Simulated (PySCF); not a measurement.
# C2H3ClLiN: results and run times by method

C2H3ClLiN has 8 atoms, and is taken here as neutral and with spin multiplicity 1. An NMR calculation at the PBE0/pcSseg-2 level (214 basis functions) took 17 s in PySCF, on 1 thread of an AMD EPYC 9R45 (Zen 5).

Neighbour distances: Li–Cl 2.08 Å, C–N 1.16 to 1.41 Å, Li–C 2.13 Å, C–H 1.10 Å. TDDFT calculation with polarisability, computed with PySCF 2.14.0 (with in-house routines). Settings: def2-SVPD (123 functions); density fitting. CAM-B3LYP (6 singlets and 2 triplets) took 6.1 s on 1 thread of an AMD EPYC 9R45 (Zen 5). Result: lowest singlet excitation 5.22 eV, HOMO–LUMO gap 7.50 eV.

The geometry is the same as above. NMR calculation with field gradients, run with PySCF 2.14.0 (with in-house routines). Settings: pcSseg-2 (214 functions); density fitting. PBE0 took 17 s on 1 thread of an AMD EPYC 9R45 (Zen 5). Result: mean C shielding 89.9 ppm, mean H shielding 28.12 ppm, HOMO–LUMO gap 5.04 eV.

Times are wall-clock times, each measured once on a shared host, where other jobs can slow it. Results belong to these settings; their convergence is not shown here.
